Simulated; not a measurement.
# Timings for MgSi53: PBE, HSE06 and more

The system is a supercell of composition MgSi53 with a charge of +1 per cell. A run at the HSE06 level (54 atoms, 1×1×1 shifted k mesh) finished in 1.7 min, on 8 threads of an Intel Xeon Platinum 8559C (Emerald Rapids), building on an earlier run.

Cell: 54 atoms, edges of 11.603 Å, angles of 60°, 20.46 Å³ per atom. Single points with forces, run with an electronic-structure code. Settings: spin-polarised; total moment held. Each one ran with 8 threads of an Intel Xeon Platinum 8559C (Emerald Rapids).
- PBE (plane waves to 420 eV with PAW (an earlier set); 2×2×2 shifted mesh; started from an earlier run; also populations, field gradients and analysis of states): 36 s; no gap, largest force 0.048 eV/Å, net moment 1.00 μB
- r²SCAN (plane waves to 500 eV with PAW (an earlier set); 2×2×2 shifted mesh): 47 s; no gap, largest force 0.086 eV/Å, net moment 1.00 μB
- HSE06 (plane waves to 420 eV with PAW (an earlier set); 1×1×1 shifted mesh; started from an earlier run; also populations, field gradients and analysis of states): 1.7 min; largest force 0.545 eV/Å

No ratio to PBE is drawn for r²SCAN or HSE06, since the runs differ in settings. At one k point in this cell, the results of HSE06 may be off.

The HSE06 run was launched with `dft run input.yaml --threads 8 --pin off --max-ram 18841MiB --backend cpu --events-out ev --progress --plain --runs-dir out`.

Each time is the wall time of a single run on a shared host, where other jobs can slow it. The program was a development build of December 2026, and later builds may differ in speed. With spin, its times can include a search for a lower state. The results hold for the settings shown, and need not be converged.
